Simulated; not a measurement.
# BGeBrF2 at 4 levels of theory: results, times and hardware

BGeBrF2 (SMILES F[B](F)[Ge][Br]) has 5 atoms, and is taken here as neutral and with spin multiplicity 3, which need not be its ground state. A run at the CCSD(T)/def2-SVP level (106 basis functions) finished in 49 s, on 2 threads of an Intel Xeon at 2.7 GHz. Every run below took under a minute.

Neighbour distances: Ge–Br 2.33 Å, B–Ge 2.08 Å, B–F 1.32 Å. Single points, computed with an electronic-structure code. Settings: unrestricted. Each run used 2 threads of an Intel Xeon at 2.7 GHz.
- MP2 (def2-TZVPP, 189 functions; 21 frozen orbitals): 9.0 s; energy −4872.63205 hartree, correlation energy −1.06147 hartree
- CCSD(T) (def2-SVP, 106 functions; 21 frozen orbitals): 49 s; energy −4871.59545 hartree, correlation energy −0.88824 hartree

No cost ratio is given, since the runs differ in settings.

Another geometry was used too. Neighbour distances: Ge–Br 2.38 Å, B–Ge 2.16 Å, B–F 1.32 Å. Single point, computed with an electronic-structure code. Settings: def2-TZVPD (228 functions); unrestricted. PBE0 took 15 s on 2 threads of an Intel Xeon at 2.7 GHz. Result: energy −4875.09673 hartree.

Another geometry was used too. Neighbour distances: Ge–Br 2.34 Å, B–Ge 2.02 Å, B–F 1.32 to 1.33 Å. Single point, computed with an electronic-structure code. Settings: def2-SVP (106 functions); unrestricted; no search from other starts. r²SCAN-D4 took 2.9 s on 2 threads of an Intel Xeon at 2.7 GHz. Result: energy −4874.93867 hartree.

The CCSD(T)/def2-SVP run was launched with `dft run input.yaml --threads 2 --pin off --max-ram 4350MiB --events-out events.jsonl --progress --plain --runs-dir runs`.

Times are wall-clock times, each measured once on a shared host, where other jobs can slow it. The times of the program are those of a development build of December 2026. Unless noted, its times include a search for a lower state from other starts. The results hold for the settings shown, and need not be converged.
